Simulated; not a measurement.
# What PBE and r²SCAN cost for NbAl4F3

The system is a crystal of composition NbAl4F3. A run at the r²SCAN level (8 atoms, 8×8×4 k mesh) finished in 47 s, on 1 thread of an Arm Neoverse V1. Every run below took under a minute.

Cell: 8 atoms, space group P4mm, edges of 3.687, 3.687 and 11.467 Å, angles of 90°, 19.49 Å³ per atom. Single points with forces and stress, computed with an electronic-structure code. Settings: no spin polarisation. Each one ran with 1 thread of an Arm Neoverse V1.
- PBE (plane waves to 420 eV with PAW; 6×6×2 mesh): 9.3 s; no gap, pressure 0.0 GPa, largest force 0.055 eV/Å
- r²SCAN (plane waves to 500 eV with PAW; 8×8×4 mesh): 47 s; no gap, pressure −2.0 GPa, largest force 0.487 eV/Å

No ratio is drawn from the two times, since the runs differ in settings.

The r²SCAN run was launched with `dft run input.yaml --threads 1 --pin off --max-ram 2560MiB --backend cpu --events-out ev --progress --plain --runs-dir out`.

Times are wall-clock times, each measured once on a host shared with other jobs, which makes it rough. The times of the program are those of a development build of December 2026. Results belong to these settings; their convergence is not shown here.
